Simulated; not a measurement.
# The cost of calculations on Sn2SiH2Cl

Sn2SiH2Cl (SMILES [Cl][Sn-]=[Si]=[Sn-2].[H+].[H+]) has 6 atoms, and is taken here with a charge of −1 and with spin multiplicity 1. A run at the r²SCAN-D4/def2-SVPD level (131 basis functions) needed 2.5 s, on 2 threads of an Intel Xeon 6975P-C (Granite Rapids). Every run below took under ten seconds.

Neighbour distances: Sn–Cl 2.43 Å, Sn–Si 2.58 to 2.68 Å. No bond of normal length joins Sn2SiCl, H and H, which come within 2.29 Å. Single points, run with an electronic-structure code. Hardware for each run: 2 threads of an Intel Xeon 6975P-C (Granite Rapids).

| Method | Basis | Energy (hartree) | HOMO–LUMO gap (eV) | Wall time | Notes |
| --- | --- | --- | --- | --- | --- |
| r²SCAN-D4 | def2-SVPD (131 functions) | −1179.42671 | 1.49 | 2.5 s | no search from other starts; core potential |
| HF | STO-3G (74 functions) | −12667.69893 | – | 1.2 s |  |

No ratio is drawn from the two times, since the runs differ in settings.

The r²SCAN-D4/def2-SVPD run was launched with `dft run input.yaml --threads 2 --pin off --max-ram 4350MiB --events-out events.jsonl --progress --plain --runs-dir runs`.

Times are wall-clock times, each measured once on a host shared with other jobs, which makes it rough. The program was a development build of December 2026, and later builds may differ in speed. Unless noted, its times include a search for a lower state from other starts. The results hold for the settings shown, and need not be converged.
